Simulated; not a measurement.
# C3H4ClNO: results and run times by method

C3H4ClNO (SMILES C=C(Cl)NC=O) has 10 atoms, and is taken here as neutral and with spin multiplicity 1. A run at the CCSD(T)/def2-SVP level (108 basis functions) took 16 s, on 2 threads of an Arm Neoverse V1. Every run below took under a minute.

Neighbour distances include: C–Cl 1.76 Å, C–O 1.21 Å, C–N 1.37 to 1.40 Å, C–C 1.34 Å. Single points, run with an electronic-structure code. Each run used 2 threads of an Arm Neoverse V1.

| Method | Basis | Energy (hartree) | Correlation energy (hartree) | Wall time | Notes |
| --- | --- | --- | --- | --- | --- |
| MP2 | def2-TZVPP (253 functions) | −705.93624 | −1.10145 | 8.7 s | 10 frozen orbitals |
| CCSD(T) | def2-SVP (108 functions) | −705.33689 | −0.94502 | 16 s | 10 frozen orbitals |

No ratio is drawn from the two times, since the runs differ in settings.

Another geometry was used too. Neighbour distances include: C–Cl 1.72 Å, C–O 1.20 Å, C–N 1.37 to 1.40 Å, C–C 1.33 Å. Single point, run with an electronic-structure code. Settings: def2-SVP (108 functions); no search from other starts. r²SCAN-D4 took 2.0 s on 2 threads of an Arm Neoverse V1. Result: energy −706.38624 hartree, HOMO–LUMO gap 4.67 eV.

The CCSD(T)/def2-SVP run was launched with `dft run input.yaml --threads 2 --pin off --max-ram 5220MiB --events-out events.jsonl --progress --plain --runs-dir runs`.

Each time is the wall time of a single run on a host shared with other jobs, which makes it rough. The program was a development build of December 2026, and later builds may differ in speed. Unless noted, its times include a search for a lower state from other starts. The results hold for the settings shown, and need not be converged.
